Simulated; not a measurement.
# How long does CCSD(T) take for Si2NH7OF4?

Si2NH7OF4 has 15 atoms, and is taken here as neutral and with spin multiplicity 1. A run at the CCSD(T)/def2-SVP level (139 basis functions) took 22 s, on 8 threads of an AMD EPYC 7B13 (Zen 3).

Neighbour distances include: Si–F 1.61 to 1.89 Å, Si–N 1.78 to 1.79 Å, Si–H 1.49 Å, O–H 0.97 to 1.16 Å. No bond of normal length joins Si2NH4F4 and H3O, which come within 1.18 Å. The geometry comes from a search for a transition state. Single points, computed with an electronic-structure code. Each one ran with 8 threads of an AMD EPYC 7B13 (Zen 3).

| Method | Basis | Energy (hartree) | Dipole (D) | Wall time | Notes |
| --- | --- | --- | --- | --- | --- |
| LDA | def2-TZVPP | −1107.22780 | 6.29 | 1.8 s | also forces |
| PBE-D4 | def2-TZVPP | −1112.25931 | 6.20 | 2.6 s | also forces |
| B97M-V | def2-TZVPP | −1112.74935 | 6.24 | 8.1 s | also forces |
| r²SCAN-D4 | def2-TZVPP | −1112.80900 | 6.32 | 4.5 s | also forces |
| B3LYP-D4 | def2-TZVPP | −1113.14475 | 6.41 | 5.3 s | also forces |
| PBE0-D4 | def2-TZVPP | −1112.31714 | 6.43 | 5.4 s | also forces |
| ωB97M-V | def2-TZVPP | −1112.89708 | 6.41 | 10 s | also forces |
| PBE-QIDH | def2-TZVPP | −1112.08665 | – | 6.8 s |  |
| MP2 | def2-TZVPP | −1111.28530 | – | 5.2 s |  |
| CCSD(T) | def2-SVP (139 functions) | −1110.04438 | – | 22 s |  |

On like hardware and at like settings, r²SCAN-D4/def2-TZVPP took about 1.7 times as long as PBE-D4/def2-TZVPP, and ωB97M-V/def2-TZVPP about 3.9 times. No ratio to PBE-D4/def2-TZVPP is drawn for PBE-QIDH/def2-TZVPP, MP2/def2-TZVPP or CCSD(T)/def2-SVP, since the runs differ in settings.

The CCSD(T)/def2-SVP run was launched with `dft run input.yaml --threads 8 --pin off --max-ram 18432MiB --backend cpu --events-out ev --progress --plain --runs-dir out`.

Times are wall-clock times, each measured once on a shared host, where other jobs can slow it. The times of the program are those of a development build of December 2026. Unless noted, its times include a search for a lower state from other starts. Results belong to these settings; their convergence is not shown here.
